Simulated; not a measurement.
# CH3AlGeSi: results and run times by method

CH3AlGeSi has 7 atoms, and is taken here as neutral and with spin multiplicity 1. A run at the r²SCAN-D4/def2-SVP level (97 basis functions) finished in 5.1 s, on 1 thread of an Intel Xeon at 2.5 GHz (Skylake/Cascade Lake).

Neighbour distances include: Ge–Si 2.86 Å, Ge–C 1.99 Å, Si–C 1.78 Å, Al–C 1.93 Å. Single points, computed with an electronic-structure code. Each run used 1 thread of an Intel Xeon at 2.5 GHz (Skylake/Cascade Lake).
- r²SCAN-D4 (def2-SVP, 97 functions; no search from other starts): 5.1 s; energy −2648.20969 hartree, HOMO–LUMO gap 3.00 eV
- HF (STO-3G, 44 functions): 1.1 s; energy −2615.35166 hartree

No ratio is drawn from the two times, since the runs differ in settings.

The r²SCAN-D4/def2-SVP run was launched with `dft run input.yaml --threads 1 --pin off --max-ram 2610MiB --events-out events.jsonl --progress --plain --runs-dir runs`.

Each time is the wall time of a single run on a host shared with other jobs, which makes it rough. The program was a development build of December 2026, and later builds may differ in speed. Unless noted, its times include a search for a lower state from other starts. The results hold for the settings shown, and need not be converged.
